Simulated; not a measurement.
# How long does r²SCAN take for CH5ClFSi2?

CH5ClFSi2 (SMILES C[Si+](F)[SiH2]Cl) has 10 atoms, and is taken here with a charge of +1 and with spin multiplicity 1. A run at the r²SCAN-D4/def2-SVP level (107 basis functions) needed 1.4 s, on 2 threads of an Intel Xeon 6975P-C (Granite Rapids).

Neighbour distances include: Si–Cl 1.99 Å, Si–Si 2.39 Å, Si–F 1.59 Å, Si–C 1.88 Å. Single points, run with an electronic-structure code. Each one ran with 2 threads of an Intel Xeon 6975P-C (Granite Rapids).

| Method | Basis | Energy (hartree) | HOMO–LUMO gap (eV) | Wall time | Notes |
| --- | --- | --- | --- | --- | --- |
| r²SCAN-D4 | def2-SVP (107 functions) | −1179.35259 | 3.58 | 1.4 s | no search from other starts |
| HF | STO-3G (42 functions) | −1164.03230 | – | 0.16 s |  |

No ratio is drawn from the two times, since the runs differ in settings.

The r²SCAN-D4/def2-SVP run was launched with `dft run input.yaml --threads 2 --pin off --max-ram 4350MiB --events-out events.jsonl --progress --plain --runs-dir runs`.

Each time is the wall time of a single run on a shared host, where other jobs can slow it. The program was a development build of December 2026, and later builds may differ in speed. Unless noted, its times include a search for a lower state from other starts. Results belong to these settings; their convergence is not shown here.
